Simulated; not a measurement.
# Timings for C3H3LiMg: HF and r²SCAN

C3H3LiMg has 8 atoms, and is taken here as neutral and with spin multiplicity 1. A run at the r²SCAN-D4/def2-SVP level (84 basis functions) finished in 1.9 s, on 2 threads of an Arm Neoverse V1. Every run below took under ten seconds.

Neighbour distances include: Mg–C 2.54 to 2.70 Å, Li–Mg 2.50 Å, C–C 1.32 to 1.57 Å, Li–C 2.02 Å. Single points, computed with an electronic-structure code. Each run used 2 threads of an Arm Neoverse V1.

| Method | Basis | Energy (hartree) | Wall time | Notes |
| --- | --- | --- | --- | --- |
| r²SCAN-D4 | def2-SVP (84 functions) | −323.33898 | 1.9 s | no search from other starts |
| HF | STO-3G (32 functions) | −318.28129 | 0.12 s |  |

No cost ratio is given, since the runs differ in settings.

The r²SCAN-D4/def2-SVP run was launched with `dft run input.yaml --threads 2 --pin off --max-ram 4350MiB --events-out events.jsonl --progress --plain --runs-dir runs`.

Times are wall-clock times, each measured once on a host shared with other jobs, which makes it rough. The program was a development build of December 2026, and later builds may differ in speed. Unless noted, its times include a search for a lower state from other starts. Results belong to these settings; their convergence is not shown here.
